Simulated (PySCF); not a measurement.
# C3H4BFO2: results and run times by method

C3H4BFO2 (SMILES FC1=CO[BH2-][O+]=C1) has 11 atoms, and is taken here as neutral and with spin multiplicity 1. An NMR calculation at the B3LYP/pcSseg-1 level (139 basis functions) needed 9.8 s in PySCF, on 1 thread of an Arm Neoverse V1. Every run below took under a minute.

Neighbour distances include: C–F 1.33 Å, C–O 1.27 Å, B–O 1.54 Å, C–C 1.39 Å. NMR calculations, run with PySCF 2.14.0 (with in-house routines). Settings: pcSseg-1 (139 functions); density fitting. Each one ran with 1 thread of an Arm Neoverse V1.

| Method | Mean C shielding (ppm) | Mean H shielding (ppm) | HOMO–LUMO gap (eV) | Wall time |
| --- | --- | --- | --- | --- |
| LDA | 7.8 | 24.94 | 2.36 | 14 s |
| KT2 | 25.1 | 25.45 | 2.59 | 18 s |
| B3LYP | 8.4 | 25.62 | 4.18 | 9.8 s |
| BHandHLYP | 9.9 | 25.64 | 6.75 | 10 s |
| LC-ωPBE | 11.9 | 25.44 | 9.36 | 20 s |

On like hardware and at like settings, B3LYP took about 0.69 times as long as LDA. A ratio under one can come from fewer iterations or a quieter host.

Times are wall-clock times, each measured once on a shared host, where other jobs can slow it. Results belong to these settings; their convergence is not shown here.
